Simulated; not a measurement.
# How long does CCSD(T) take for C3H7GaSi?

C3H7GaSi has 12 atoms, and is taken here as neutral and with spin multiplicity 1. A run at the CCSD(T)/def2-TZVPP level (281 basis functions) needed 6.0 min, on 4 threads of an Arm Neoverse V1. Every run below took under ten minutes.

Neighbour distances include: Ga–C 1.96 to 2.39 Å, Si–C 1.87 Å, C–C 1.35 to 1.53 Å, Ga–H 1.56 Å. Single points, run with an electronic-structure code. Each run used 4 threads of an Arm Neoverse V1.

| Method | Basis | Energy (hartree) | Correlation energy (hartree) | HOMO–LUMO gap (eV) | Dipole (D) | Wall time | Notes |
| --- | --- | --- | --- | --- | --- | --- | --- |
| PBE-D4 | def2-TZVPP (281 functions) | −2332.26324 | – | 3.60 | 0.81 | 3.7 s | also forces |
| r²SCAN-D4 | def2-TZVPP (281 functions) | −2332.75188 | – | 3.99 | 0.85 | 8.0 s | also forces |
| PBE0-D4 | def2-TZVPP (281 functions) | −2332.34695 | – | 5.55 | – | 5.5 s |  |
| ωB97M-V | def2-TZVPP (281 functions) | −2332.67184 | – | 9.41 | 1.02 | 22 s | also forces |
| ωB97X-V | def2-TZVPP (281 functions) | −2332.60498 | – | 9.75 | – | 14 s |  |
| B2PLYP | def2-TZVPP (281 functions) | −2332.26329 | – | – | – | 12 s | 17 frozen orbitals |
| MP2 | def2-QZVPP (540 functions) | −2331.02665 | −1.12694 | – | – | 57 s | 17 frozen orbitals |
| CCSD(T) | def2-TZVPP (281 functions) | −2330.76483 | −0.91907 | – | – | 6.0 min | 17 frozen orbitals |

At the same numerical settings on the same kind of machine, r²SCAN-D4/def2-TZVPP took about 2.2 times as long as PBE-D4/def2-TZVPP, and ωB97M-V/def2-TZVPP about 6.0 times. No ratio to PBE-D4/def2-TZVPP is drawn for the other higher levels, since the runs differ in settings.

The CCSD(T)/def2-TZVPP run was launched with `dft run in.yaml --threads 4 --pin off --events-out ev --progress --plain --max-ram 10444MiB`.

Each time is the wall time of a single run on a host shared with other jobs, which makes it rough. The times of the program are those of a development build of December 2026. Unless noted, its times include a search for a lower state from other starts. Results belong to these settings; their convergence is not shown here.
